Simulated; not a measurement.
# CH3Si2 at 6 levels of theory: results, times and hardware

CH3Si2 has 6 atoms, and is taken here with a charge of −1 and with spin multiplicity 1. A run at the CCSD(T)/def2-TZVPPD level (184 basis functions) needed 31 s, on 2 threads of an Arm Neoverse V1.

Neighbour distances: Si–C 1.69 to 1.73 Å, Si–H 1.50 to 1.55 Å. Single points, computed with an electronic-structure code. Settings: def2-TZVPPD (184 functions). Each run used 2 threads of an Arm Neoverse V1.

| Method | Energy (hartree) | Correlation energy (hartree) | HOMO–LUMO gap (eV) | Wall time | Notes |
| --- | --- | --- | --- | --- | --- |
| PBE-D4 | −618.50524 | – | – | 2.1 s |  |
| r²SCAN-D4 | −618.76960 | – | – | 4.4 s |  |
| B3LYP-D4 | −618.90345 | – | – | 3.3 s |  |
| PBE0-D4 | −618.55270 | – | 3.91 | 3.0 s |  |
| ωB97M-V | −618.77995 | – | – | 10 s |  |
| CCSD(T) | −617.86326 | −0.46992 | – | 31 s | 11 frozen orbitals |

With matching settings and hardware, r²SCAN-D4 took about 2.1 times as long as PBE-D4, ωB97M-V about 4.8 times and CCSD(T) about 15 times.

The CCSD(T) run was launched with `dft run in.yaml --threads 2 --pin off --events-out ev --progress --plain --max-ram 4352MiB`.

Each time is the wall time of a single run on a host shared with other jobs, which makes it rough. The program was a development build of December 2026, and later builds may differ in speed. Unless noted, its times include a search for a lower state from other starts. The results hold for the settings shown, and need not be converged.
